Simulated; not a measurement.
# What PBE and r²SCAN cost for Pt16H

The system is a slab of composition Pt16H. A run at the r²SCAN level (17 atoms, 6×6×1 k mesh) needed 1.7 min, on 4 threads of an Arm Neoverse V2. Every run below took under five minutes.

Cell: 17 atoms, edges of 5.544, 5.544 and 23.290 Å, angles of 90°, 90° and 60°. Single points with forces, run with an electronic-structure code. Settings: a 6×6×1 k mesh; no spin polarisation. Each run used 4 threads of an Arm Neoverse V2.

| Method | Basis | Gap (eV) | Largest force (eV/Å) | Wall time |
| --- | --- | --- | --- | --- |
| PBE | PAW, 420 eV | none | 0.531 | 57 s |
| RPBE | PAW, 420 eV | none | 0.716 | 57 s |
| r²SCAN | PAW, 500 eV | none | 0.316 | 1.7 min |

No ratio to PBE is drawn for r²SCAN, since the runs differ in settings.

The r²SCAN run was launched with `dft run input.yaml --threads 4 --pin off --max-ram 8192MiB --backend cpu --events-out ev --progress --plain --runs-dir out`.

Each time is the wall time of a single run on a shared host, where other jobs can slow it. The program was a development build of December 2026, and later builds may differ in speed. The results hold for the settings shown, and need not be converged.
